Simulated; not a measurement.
Timings for C6H2I2OS: HF and r²SCAN

C6H2I2OS (SMILES Ic1oc2sccc2c1I) has 12 atoms, and is taken here as neutral and with spin multiplicity 1. A run at the r²SCAN-D4/def2-SVP level (178 basis functions) finished in 2.2 s, on 8 threads of an Arm Neoverse V2.

Neighbour distances include: C–I 2.07 to 2.08 Å, C–S 1.71 to 1.74 Å, C–O 1.34 to 1.36 Å, C–C 1.35 to 1.42 Å. Single points, run with an electronic-structure code. Hardware for each run: 8 threads of an Arm Neoverse V2.

Method     Basis                     Energy (hartree)  HOMO–LUMO gap (eV)  Wall time  Notes
r²SCAN-D4  def2-SVP (178 functions)  −1298.30152       3.59                2.2 s      no search from other starts; core potential
HF         STO-3G (100 functions)    −14393.98219      –                   0.87 s

No ratio is drawn from the two times, since the runs differ in settings.

The r²SCAN-D4/def2-SVP run was launched with:
    dft run input.yaml --threads 8 --pin off --max-ram 13920MiB --events-out events.jsonl --progress --plain --runs-dir runs

Each time is the wall time of a single run on a host shared with other jobs, which makes it rough. The times of the program are those of a development build of December 2026. Unless noted, its times include a search for a lower state from other starts. The results hold for the settings shown, and need not be converged.
